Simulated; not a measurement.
# The cost of calculations on SiPH2F2

SiPH2F2 (SMILES F[SiH2][P]F) has 6 atoms, and is taken here as neutral and with spin multiplicity 2. A run at the CCSD(T)/def2-SVP level (74 basis functions) needed 23 s, on 1 thread of an AMD EPYC (Zen 3). Every run below took under a minute.

Neighbour distances: Si–P 2.28 Å, P–F 1.64 Å, Si–F 1.63 Å, Si–H 1.49 Å. Single points, computed with an electronic-structure code. Settings: unrestricted. Each one ran with 1 thread of an AMD EPYC (Zen 3).

| Method | Basis | Energy (hartree) | Correlation energy (hartree) | Wall time | Notes |
| --- | --- | --- | --- | --- | --- |
| MP2 | def2-TZVPP (174 functions) | −830.62769 | −0.73782 | 17 s | 12 frozen orbitals |
| CCSD(T) | def2-SVP (74 functions) | −829.99959 | −0.60243 | 23 s | 12 frozen orbitals |

No ratio is drawn from the two times, since the runs differ in settings.

Another geometry was used too. Neighbour distances: Si–P 2.24 Å, P–F 1.64 Å, Si–F 1.61 Å, Si–H 1.46 Å. Single point, run with an electronic-structure code. Settings: def2-SVP (74 functions); unrestricted; no search from other starts. r²SCAN-D4 took 6.6 s on 1 thread of an AMD EPYC (Zen 3). Result: energy −831.26716 hartree.

The CCSD(T)/def2-SVP run was launched with `dft run input.yaml --threads 1 --pin off --max-ram 2610MiB --events-out events.jsonl --progress --plain --runs-dir runs`.

Each time is the wall time of a single run on a shared host, where other jobs can slow it. The program was a development build of December 2026, and later builds may differ in speed. Unless noted, its times include a search for a lower state from other starts. The results hold for the settings shown, and need not be converged.
